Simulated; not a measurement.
Timings for B4H4S: PBE, CCSD(T) and more

B4H4S has 9 atoms, and is taken here as neutral and with spin multiplicity 1. A run at the CCSD(T)/def2-TZVPP level (222 basis functions) took 74 s, on 4 threads of an Intel Xeon at 2.5 GHz, building on an earlier run.

Neighbour distances: B–S 1.88 Å, B–B 1.65 to 1.87 Å, B–H 1.19 to 1.20 Å. Single points, run with an electronic-structure code. Settings: no search from other starts; started from an earlier run. Each run used 4 threads of an Intel Xeon at 2.5 GHz.

Method      Basis                       Energy (hartree)  Correlation energy (hartree)  HOMO–LUMO gap (eV)  Wall time  Notes
PBE-D4      def2-TZVP (185 functions)   −499.72597        –                             4.94                4.1 s
revPBE-D4   def2-TZVP (185 functions)   −499.98507        –                             4.97                3.9 s
B97M-V      def2-TZVP (185 functions)   −500.01185        –                             5.42                10 s
r²SCAN-D4   def2-TZVP (185 functions)   −499.96401        –                             5.34                7.0 s
HF          def2-TZVP (185 functions)   −498.60897        –                             12.72               2.9 s
B3LYP-D4    def2-TZVP (185 functions)   −500.08791        –                             6.52                5.5 s
LC-ωPBE     def2-TZVP (185 functions)   −499.84722        –                             11.70               4.8 s
r²SCAN0-D4  def2-TZVP (185 functions)   −499.95488        –                             7.15                7.5 s
MP2         def2-TZVP (185 functions)   −499.21224        −0.60327                      –                   10 s       9 frozen orbitals
RPA@PBE     def2-TZVP (185 functions)   −499.58212        −1.01613                      –                   13 s       9 frozen orbitals
CCSD(T)     def2-TZVPP (222 functions)  −499.29368        −0.68404                      –                   74 s       9 frozen orbitals

No ratio to PBE-D4/def2-TZVP is drawn for the higher levels, because of different settings or a start from an earlier run.

Neighbour distances at the start: B–S 1.85 to 1.86 Å, B–B 1.63 to 1.84 Å, B–H 1.17 Å. Geometry optimisations, run with an electronic-structure code. Settings: def2-SVP (94 functions); no search from other starts.

Method     Energy (hartree)  HOMO–LUMO gap (eV)  Dipole (D)  Wall time  Hardware
r²SCAN-D4  −499.72035        5.41                1.36        11 s       2 threads, Intel Xeon Platinum 8375C (Ice Lake)
PBE0-D4    −499.54157        7.02                1.43        25 s       4 threads, Intel Xeon at 2.5 GHz

No ratio is drawn from the two times, since the runs differ in hardware.

The CCSD(T)/def2-TZVPP run was launched with:
    dft run in.yaml --threads 4 --pin off --events-out ev --progress --plain --max-ram 3916MiB

Times are wall-clock times, each measured once on a shared host, where other jobs can slow it. The times of the program are those of a development build of December 2026. Results belong to these settings; their convergence is not shown here.
